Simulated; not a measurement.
CH5GaN2Si at 11 levels of theory: results, times and hardware

CH5GaN2Si (SMILES N=C=N[SiH2][GaH2]) has 10 atoms, and is taken here as neutral and with spin multiplicity 1. A run at the CCSD(T)/def2-TZVPP level (253 basis functions) took 8.5 s, on one NVIDIA H100 GPU and 2 threads of an AMD EPYC 7R13 (Zen 3). Every run below took under a minute.

Neighbour distances include: Ga–Si 2.42 Å, Si–N 1.73 Å, C–N 1.20 to 1.22 Å, Ga–H 1.57 Å. Single points, run with an electronic-structure code.

Method        Basis                       Energy (hartree)  Correlation energy (hartree)  HOMO–LUMO gap (eV)  Dipole (D)  Wall time  Hardware                                            Notes
LDA           def2-TZVPP (253 functions)  −2359.57149       –                             2.82                –           2.2 s      2 threads, AMD EPYC 7R13 (Zen 3)
BLYP-D4       def2-TZVPP (253 functions)  −2365.06793       –                             2.87                –           4.0 s      2 threads, AMD EPYC 7R13 (Zen 3)
B97M-V        def2-TZVPP (253 functions)  −2364.56796       –                             3.25                –           14 s       2 threads, AMD EPYC 7R13 (Zen 3)
r²SCAN-D4     def2-TZVPP (253 functions)  −2364.90578       –                             3.40                1.48        7.5 s      2 threads, AMD EPYC 7R13 (Zen 3)                    also forces
CAM-B3LYP-D4  def2-TZVPP (253 functions)  −2365.08336       –                             7.00                –           7.0 s      2 threads, AMD EPYC 7R13 (Zen 3)
HSE06-D4      def2-TZVPP (253 functions)  −2364.46241       –                             4.08                –           7.0 s      2 threads, AMD EPYC 7R13 (Zen 3)
PBE0-D4       def2-TZVPP (253 functions)  −2364.47768       –                             4.84                –           6.5 s      2 threads, AMD EPYC 7R13 (Zen 3)
B2PLYP        def2-TZVPP (253 functions)  −2364.41849       –                             –                   –           11 s       2 threads, AMD EPYC 7R13 (Zen 3)                    17 frozen orbitals
MP2           def2-QZVPP (480 functions)  −2363.16545       −1.18621                      –                   –           11 s       1 × NVIDIA H100 + 2 threads, AMD EPYC 7R13 (Zen 3)  17 frozen orbitals
RPA@PBE       def2-TZVPP (253 functions)  −2363.28843       −1.44693                      –                   –           9.0 s      2 threads, AMD EPYC 7R13 (Zen 3)                    17 frozen orbitals
CCSD(T)       def2-TZVPP (253 functions)  −2362.88310       −0.96004                      –                   –           8.5 s      1 × NVIDIA H100 + 2 threads, AMD EPYC 7R13 (Zen 3)  17 frozen orbitals

On like hardware and at like settings, PBE0-D4/def2-TZVPP took about 3.0 times as long as LDA/def2-TZVPP, B2PLYP/def2-TZVPP about 5.0 times and RPA@PBE/def2-TZVPP about 4.1 times. No ratio to LDA/def2-TZVPP is drawn for r²SCAN-D4/def2-TZVPP, MP2/def2-QZVPP or CCSD(T)/def2-TZVPP, since the runs differ in hardware or settings.

The CCSD(T)/def2-TZVPP run was launched with:
    dft run in.yaml --threads 2 --pin off --events-out ev --progress --plain --max-ram 32768MiB --backend cuda --devices 0, --max-vram 18GiB

Each time is the wall time of a single run on a host shared with other jobs, which makes it rough. Other jobs may have used the GPU too. The program was a development build of December 2026, and later builds may differ in speed. Unless noted, its times include a search for a lower state from other starts. Results belong to these settings; their convergence is not shown here.
